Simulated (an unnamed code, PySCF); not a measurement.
# C4H8N2Si2: results and run times by method

C4H8N2Si2 (SMILES C=C1C[SiH2]N[SiH]1C#N) has 16 atoms, and is taken here as neutral and with spin multiplicity 1. A run at the CCSD(T)/def2-SVP level (160 basis functions) finished in 53 s in the unnamed code, on 4 threads of an Arm Neoverse V1.

Neighbour distances include: Si–N 1.73 to 1.76 Å, Si–C 1.87 to 1.90 Å, C–N 1.17 Å, C–C 1.34 to 1.52 Å. Single points, computed with the unnamed code. Each one ran with 4 threads of an Arm Neoverse V1.
- MP2 (def2-TZVPP, 382 functions; 16 frozen orbitals): 18 s; energy −844.33810 hartree, correlation energy −1.26519 hartree
- CCSD(T) (def2-SVP, 160 functions; 16 frozen orbitals): 53 s; energy −843.69650 hartree, correlation energy −1.13739 hartree

No ratio is drawn from the two times, since the runs differ in settings.

Another geometry was used too. Neighbour distances include: Si–N 1.73 to 1.74 Å, Si–C 1.87 to 1.90 Å, C–N 1.15 Å, C–C 1.33 to 1.50 Å. NMR calculation with field gradients, run with PySCF 2.14.0 (with in-house routines). Settings: pcSseg-1 (190 functions); density fitting; PBE0. Result: mean C shielding 77.8 ppm, mean H shielding 27.67 ppm, HOMO–LUMO gap 6.80 eV.

Another geometry was used too. Neighbour distances include: Si–N 1.73 to 1.74 Å, Si–C 1.87 to 1.91 Å, C–N 1.15 Å, C–C 1.33 to 1.50 Å. Single point, run with the unnamed code. Settings: def2-SVP (160 functions); no search from other starts. r²SCAN-D4 took 2.9 s on 4 threads of an Arm Neoverse V1. Result: energy −845.16913 hartree.

The CCSD(T)/def2-SVP run was launched with `dft run input.yaml --threads 4 --pin off --max-ram 7830MiB --events-out events.jsonl --progress --plain --runs-dir runs`.

Each time is the wall time of a single run on a shared host, where other jobs can slow it. The times of the unnamed code are those of a development build of December 2026. Unless noted, its times include a search for a lower state from other starts. The results hold for the settings shown, and need not be converged.
